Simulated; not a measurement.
The cost of calculations on C4H6Be

C4H6Be has 11 atoms, and is taken here with a charge of +1 and with spin multiplicity 2. A run at the PBE0-D4/def2-TZVP level (179 basis functions) took 10 s, on 2 threads of an Arm Neoverse N1, building on an earlier run. Every run below took under a minute.

Neighbour distances: C–C 1.35 Å, Be–C 1.67 Å, C–H 1.10 Å. Single points, run with an electronic-structure code. Settings: def2-TZVP (179 functions); unrestricted; no search from other starts; started from an earlier run. Each run used 2 threads of an Arm Neoverse N1.

Method     Energy (hartree)  Wall time
PBE-D4     −170.18664        14 s
r²SCAN-D4  −170.32101        15 s
PBE0-D4    −170.20327        10 s

No ratio to PBE-D4 is drawn for r²SCAN-D4 or PBE0-D4, because of a start from an earlier run.

The PBE0-D4 run was launched with:
    dft run in.yaml --threads 2 --pin off --events-out ev --progress --plain --max-ram 4352MiB

Times are wall-clock times, each measured once on a shared host, where other jobs can slow it. The times of the program are those of a development build of December 2026. Results belong to these settings; their convergence is not shown here.
